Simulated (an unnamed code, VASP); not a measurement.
# Ca3Mg13O16 at 2 levels of theory: results, times and hardware

The system is a periodic cell of composition Ca3Mg13O16. A run at the r²SCAN level (64 atoms, 1×1×1 shifted k mesh) finished in 18 min in VASP, with 1 MPI rank on an Intel Xeon 6975P-C (Granite Rapids).

Cell: 64 atoms, space group Pm-3m, edges of 8.691 Å, angles of 90°, 10.26 Å³ per atom. Single points with forces and stress, run with VASP 6.6.1. Settings: a 1×1×1 shifted k mesh; no spin polarisation; symmetry off. Each run used 1 MPI rank on an Intel Xeon 6975P-C (Granite Rapids).
- PBEsol (plane waves to 700 eV with PAW (Ca_sv, Mg, O); also fields on a grid): 6.4 min; gap 5.19 eV, pressure −0.3 GPa, largest force 0.060 eV/Å
- r²SCAN (plane waves to 770 eV with PAW (Ca_sv, Mg, O)): 18 min; gap 6.09 eV, pressure −0.5 GPa, largest force 0.245 eV/Å

No ratio is drawn from the two times, since the runs differ in settings. The time of r²SCAN includes a first step with PBE, which took 5.6 min.

The cell is the same as above. Single point with forces, populations and analysis of states, run with the unnamed code. Settings: plane waves to 500 eV with PAW; a 1×1×1 shifted k mesh; no spin polarisation; symmetry off. r²SCAN result: gap 6.12 eV, largest force 0.138 eV/Å.

Each step of the r²SCAN (VASP) run was launched with `mpirun -np 1 vasp_std > vasp.out`.

Each time is the wall time of a single run on a shared host, where other jobs can slow it. The unnamed code was a development build of December 2026. Gaps are read on the k mesh, which can miss the band edges. The 1×1×1 mesh is coarse, and a denser one would cost more. The results hold for the settings shown, and need not be converged.
